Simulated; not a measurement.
# Timings for C2HLiSe: PBE0 and CCSD(T)

C2HLiSe has 5 atoms, and is taken here as neutral and with spin multiplicity 1. A run at the CCSD(T)/def2-TZVPP level (143 basis functions) needed 60 s, on 2 threads of an AMD EPYC (Zen 3). Every run below took under five minutes.

Neighbour distances include: C–Se 1.80 Å, Li–Se 2.43 Å, C–C 1.23 Å, Li–C 2.01 to 2.27 Å. Single points, run with an electronic-structure code. Each one ran with 2 threads of an AMD EPYC (Zen 3).

| Method | Basis | Energy (hartree) | Correlation energy (hartree) | HOMO–LUMO gap (eV) | Dipole (D) | Wall time | Notes |
| --- | --- | --- | --- | --- | --- | --- | --- |
| PBE0 | def2-TZVPD (157 functions) | −2485.50000 | – | 4.28 | 5.72 | 8.7 s | also forces |
| CCSD(T) | def2-TZVPP (143 functions) | −2484.27782 | −0.65555 | – | – | 60 s | 11 frozen orbitals |

No cost ratio is given, since the runs differ in settings.

The CCSD(T)/def2-TZVPP run was launched with `dft run input.yaml --threads 2 --pin off --max-ram 4350MiB --events-out events.jsonl --progress --plain --runs-dir runs`.

Each time is the wall time of a single run on a host shared with other jobs, which makes it rough. The program was a development build of December 2026, and later builds may differ in speed. Unless noted, its times include a search for a lower state from other starts. The results hold for the settings shown, and need not be converged.
